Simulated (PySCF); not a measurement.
# C2H8N2Si: results and run times by method

C2H8N2Si (SMILES C1CN[SiH2]N1) has 13 atoms, and is taken here as neutral and with spin multiplicity 1. An NMR calculation at the PBE0/pcSseg-1 level (132 basis functions) needed 12 s in PySCF, on 1 thread of an Arm Neoverse V1. Every run below took under a minute.

Neighbour distances include: Si–N 1.72 Å, C–N 1.45 Å, C–C 1.53 Å, Si–H 1.47 Å. NMR calculations, run with PySCF 2.14.0 (with in-house routines). Settings: density fitting. Hardware for each run: 1 thread of an Arm Neoverse V1.

| Method | Basis | Mean C shielding (ppm) | Mean H shielding (ppm) | HOMO–LUMO gap (eV) | Wall time | Notes |
| --- | --- | --- | --- | --- | --- | --- |
| KT3 | def2-TZVP (209 functions) | 141.0 | 28.90 | 4.82 | 31 s |  |
| PBE0 | pcSseg-1 (132 functions) | 139.2 | 28.72 | 7.20 | 12 s | also field gradients |
| mPW1PW91 | 6-311G** (146 functions) | 142.2 | 29.05 | 7.00 | 13 s | also field gradients |

No ratio to KT3/def2-TZVP is drawn for PBE0/pcSseg-1 or mPW1PW91/6-311G**, since the runs differ in settings.

Each time is the wall time of a single run on a host shared with other jobs, which makes it rough. The results hold for the settings shown, and need not be converged.
